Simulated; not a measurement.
# The cost of calculations on CuNH4O

CuNH4O has 7 atoms, and is taken here with a charge of −1 and with spin multiplicity 2. A run at the PBE0-D4/def2-TZVPD level (161 basis functions) needed 2.5 s, on 4 threads of an AMD EPYC 9B14, building on an earlier run. Every run below took under ten seconds.

Neighbour distances: Cu–O 1.77 Å, Cu–N 1.91 Å, O–H 0.96 Å, N–H 1.02 Å. Single points, computed with an electronic-structure code. Settings: def2-TZVPD (161 functions); unrestricted; no search from other starts; started from an earlier run. Each run used 4 threads of an AMD EPYC 9B14.

| Method | Energy (hartree) | Wall time |
| --- | --- | --- |
| PBE-D4 | −1772.62428 | 1.7 s |
| r²SCAN-D4 | −1772.92539 | 3.2 s |
| PBE0-D4 | −1772.61131 | 2.5 s |

No ratio to PBE-D4 is drawn for r²SCAN-D4 or PBE0-D4, because of a start from an earlier run. The highest filled level lies above zero in at least one run, where the extra charge is then held only by the finite basis.

The PBE0-D4 run was launched with `dft run in.yaml --threads 4 --pin off --events-out ev --progress --plain --max-ram 3916MiB`.

Times are wall-clock times, each measured once on a host shared with other jobs, which makes it rough. The times of the program are those of a development build of December 2026. The results hold for the settings shown, and need not be converged.
